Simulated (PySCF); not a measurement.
# How long does PBE0 take for CH5BF3N?

CH5BF3N (SMILES [NH3+][BH2-]C(F)(F)F) has 11 atoms, and is taken here as neutral and with spin multiplicity 1. An NMR calculation at the PBE0/pcSseg-2 level (286 basis functions) finished in 37 s in PySCF, on 1 thread of an Arm Neoverse V1. Every run below took under a minute.

Neighbour distances include: C–F 1.33 to 1.37 Å, B–N 1.62 Å, B–C 1.61 Å, N–H 1.02 Å. NMR calculations, run with PySCF 2.14.0 (with in-house routines). Settings: pcSseg-2 (286 functions); density fitting. Each one ran with 1 thread of an Arm Neoverse V1.
- BHandHLYP: 35 s; mean C shielding 43.2 ppm, mean H shielding 28.81 ppm, HOMO–LUMO gap 10.05 eV
- PBE0: 37 s; mean C shielding 37.8 ppm, mean H shielding 28.64 ppm, HOMO–LUMO gap 8.11 eV
- WP04: 37 s; mean C shielding 19.9 ppm, mean H shielding 29.02 ppm, HOMO–LUMO gap 7.87 eV

Each time is the wall time of a single run on a host shared with other jobs, which makes it rough. Results belong to these settings; their convergence is not shown here.
